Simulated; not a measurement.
# The cost of calculations on GaBH2OCl

GaBH2OCl has 6 atoms, and is taken here with a charge of +1 and with spin multiplicity 3, which need not be its ground state. A run at the PBE0/def2-TZVPD level (195 basis functions) needed 29 s, on 2 threads of an Intel Xeon Platinum 8488C (Sapphire Rapids).

Neighbour distances include: Ga–Cl 2.77 Å, B–Cl 1.86 Å, B–O 1.31 Å, O–H 0.97 Å. Single point, run with an electronic-structure code. Settings: def2-TZVPD (195 functions); unrestricted. PBE0 took 29 s on 2 threads of an Intel Xeon Platinum 8488C (Sapphire Rapids). Result: energy −2485.54545 hartree.

Another geometry was used too. Neighbour distances include: Ga–Cl 2.63 Å, B–Cl 1.71 Å, B–O 1.35 Å, O–H 0.97 Å. Single point, computed with an electronic-structure code. Settings: def2-SVP (88 functions); unrestricted; no search from other starts. r²SCAN-D4 took 2.3 s on 2 threads of an Intel Xeon Platinum 8488C (Sapphire Rapids). Result: energy −2485.47344 hartree.

The PBE0/def2-TZVPD run was launched with `dft run input.yaml --threads 2 --pin off --max-ram 4350MiB --events-out events.jsonl --progress --plain --runs-dir runs`.

Each time is the wall time of a single run on a host shared with other jobs, which makes it rough. The times of the program are those of a development build of December 2026. Unless noted, its times include a search for a lower state from other starts. The results hold for the settings shown, and need not be converged.
